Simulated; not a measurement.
# The cost of calculations on Mg3P2

The system is a periodic cell of composition Mg3P2. A relaxation of cell and atoms at the r²SCAN level (40 atoms, 4×4×4 k mesh) took 5.0 min, on 4 threads of an Intel Xeon at 2.5 GHz (Skylake/Cascade Lake). Every run below took under ten minutes.

Starting cell: 40 atoms, space group Ia-3, edges of 10.401 Å, angles of 109.5°, 21.66 Å³ per atom. Relaxations of cell and atoms, run with an electronic-structure code. Settings: a 4×4×4 k mesh; no spin polarisation.
- PBE (plane waves to 420 eV with PAW): 96 s on 4 threads of an Intel Xeon Platinum 8259CL (Cascade Lake); relaxed volume 21.97 Å³/atom, gap 1.61 eV
- r²SCAN (plane waves to 500 eV with PAW): 5.0 min on 4 threads of an Intel Xeon at 2.5 GHz (Skylake/Cascade Lake); relaxed volume 21.65 Å³/atom, gap 1.98 eV

No ratio is drawn from the two times, since the runs differ in hardware and settings.

The r²SCAN run was launched with `dft run input.yaml --threads 4 --pin off --max-ram 8192MiB --backend cpu --events-out ev --progress --plain --runs-dir out`.

Each time is the wall time of a single run on a host shared with other jobs, which makes it rough. The program was a development build of December 2026, and later builds may differ in speed. Gaps are read on the k mesh, which can miss the band edges. Results belong to these settings; their convergence is not shown here.
